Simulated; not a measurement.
# CH6LiNSi: results and run times by method

CH6LiNSi has 10 atoms, and is taken here as neutral and with spin multiplicity 1. A run at the CCSD(T)/def2-TZVPP level (207 basis functions) finished in 81 s, on 2 threads of an Intel Xeon Platinum 8175M (Skylake). Every run below took under five minutes.

Neighbour distances include: Si–C 1.96 Å, Li–Si 2.43 Å, C–N 1.50 Å, Li–N 1.99 Å. Single points, computed with an electronic-structure code. Settings: def2-TZVPP (207 functions). Each one ran with 2 threads of an Intel Xeon Platinum 8175M (Skylake).
- PBE-D4: 4.5 s; energy −393.22649 hartree
- r²SCAN-D4: 8.0 s; energy −393.43100 hartree
- B3LYP-D4: 5.5 s; energy −393.56694 hartree
- PBE0-D4: 6.0 s; energy −393.27006 hartree, HOMO–LUMO gap 4.07 eV
- ωB97M-V: 15 s; energy −393.43853 hartree
- CCSD(T) (7 frozen orbitals): 81 s; energy −392.86069 hartree, correlation energy −0.63512 hartree

With matching settings and hardware, r²SCAN-D4 took about 1.8 times as long as PBE-D4, ωB97M-V about 3.3 times and CCSD(T) about 18 times.

The CCSD(T) run was launched with `dft run in.yaml --threads 2 --pin off --events-out ev --progress --plain --max-ram 4352MiB`.

Each time is the wall time of a single run on a shared host, where other jobs can slow it. The times of the program are those of a development build of December 2026. Unless noted, its times include a search for a lower state from other starts. The results hold for the settings shown, and need not be converged.
